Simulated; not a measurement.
# What PBE and CCSD(T) cost for CH3OSe

CH3OSe has 6 atoms, and is taken here with a charge of −1 and with spin multiplicity 1. A run at the CCSD(T)/def2-TZVPPD level (185 basis functions) needed 26 s, on 2 threads of an Intel Xeon 6975P-C (Granite Rapids).

Neighbour distances: Se–O 2.02 Å, C–Se 1.79 Å, O–H 0.96 Å, C–H 1.09 Å. Single points, run with an electronic-structure code. Settings: def2-TZVPPD (185 functions). Each run used 2 threads of an Intel Xeon 6975P-C (Granite Rapids).
- PBE-D4: 1.1 s; energy −2516.24127 hartree
- r²SCAN-D4: 2.1 s; energy −2516.64923 hartree
- B3LYP-D4: 1.8 s; energy −2516.76990 hartree
- PBE0-D4: 1.6 s; energy −2516.30800 hartree, HOMO–LUMO gap 4.43 eV
- ωB97M-V: 4.8 s; energy −2516.53726 hartree
- CCSD(T) (11 frozen orbitals): 26 s; energy −2515.07402 hartree, correlation energy −0.77184 hartree

At the same numerical settings on the same kind of machine, r²SCAN-D4 took about 1.8 times as long as PBE-D4, ωB97M-V about 4.2 times and CCSD(T) about 22 times.

The CCSD(T) run was launched with `dft run in.yaml --threads 2 --pin off --events-out ev --progress --plain --max-ram 4352MiB`.

Each time is the wall time of a single run on a shared host, where other jobs can slow it. The program was a development build of December 2026, and later builds may differ in speed. Unless noted, its times include a search for a lower state from other starts. The results hold for the settings shown, and need not be converged.
